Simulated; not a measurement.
# PtN: results and run times by method

PtN has 2 atoms, and is taken here as neutral and with spin multiplicity 2. A run at the CCSDT(Q)/def2-TZVPP level (87 basis functions) needed 70 s, on one NVIDIA H100 GPU and 2 threads of an AMD EPYC 7R13 (Zen 3). Every run below took under five minutes.

Neighbour distances: Pt–N 1.76 Å. Single points, run with an electronic-structure code. Settings: def2-TZVPP (87 functions); core potential.

| Method | Energy (hartree) | Correlation energy (hartree) | Wall time | Hardware | Notes |
| --- | --- | --- | --- | --- | --- |
| PBE | −174.00082 | – | 13 s | 1 thread, AMD EPYC 7R13 (Zen 3) | unrestricted |
| B97M-V | −173.96775 | – | 40 s | 1 thread, AMD EPYC 7R13 (Zen 3) | unrestricted |
| r²SCAN | −174.02735 | – | 34 s | 1 thread, AMD EPYC 7R13 (Zen 3) | unrestricted |
| HF | −172.78952 | – | 12 s | 1 thread, AMD EPYC 7R13 (Zen 3) | unrestricted |
| B3LYP | −174.04179 | – | 5.5 s | 1 thread, AMD EPYC 7R13 (Zen 3) | unrestricted |
| PBE0 | −173.91983 | – | 9.5 s | 1 thread, AMD EPYC 7R13 (Zen 3) | unrestricted |
| ωB97M-V | −173.87262 | – | 21 s | 1 thread, AMD EPYC 7R13 (Zen 3) | unrestricted |
| B2PLYP | −173.74109 | – | 42 s | 1 thread, AMD EPYC 7R13 (Zen 3) | 5 frozen orbitals; unrestricted |
| RPA@PBE | −173.52595 | −0.83034 | 16 s | 1 thread, AMD EPYC 7R13 (Zen 3) | 5 frozen orbitals; unrestricted |
| CCSD(T) | −173.33345 | −0.59478 | 13 s | 1 × NVIDIA H100 + 2 threads, AMD EPYC 7R13 (Zen 3) | 5 frozen orbitals; restricted open-shell |
| CCSDT(Q) | −173.33574 | −0.59707 | 70 s | 1 × NVIDIA H100 + 2 threads, AMD EPYC 7R13 (Zen 3) | 5 frozen orbitals; restricted open-shell |

No ratio to PBE is drawn for the higher levels, because of different hardware or settings or searches for a lower state. ⟨S²⟩ of the unrestricted determinant reaches 1.84, against 0.75 for a pure spin state. CCSDT(Q) lies 2.29 millihartree below CCSD(T). The T1 diagnostic reaches 0.066, so coupled cluster is less dependable here than usual.

The CCSDT(Q) run was launched with `dft run in.yaml --threads 2 --pin off --events-out ev --progress --plain --max-ram 16896MiB --backend cuda --devices 0, --max-vram 18GiB`.

Times are wall-clock times, each measured once on a host shared with other jobs, which makes it rough. Other jobs may have used the GPU too. The times of the program are those of a development build of December 2026. Unless noted, its times include a search for a lower state from other starts. Results belong to these settings; their convergence is not shown here.
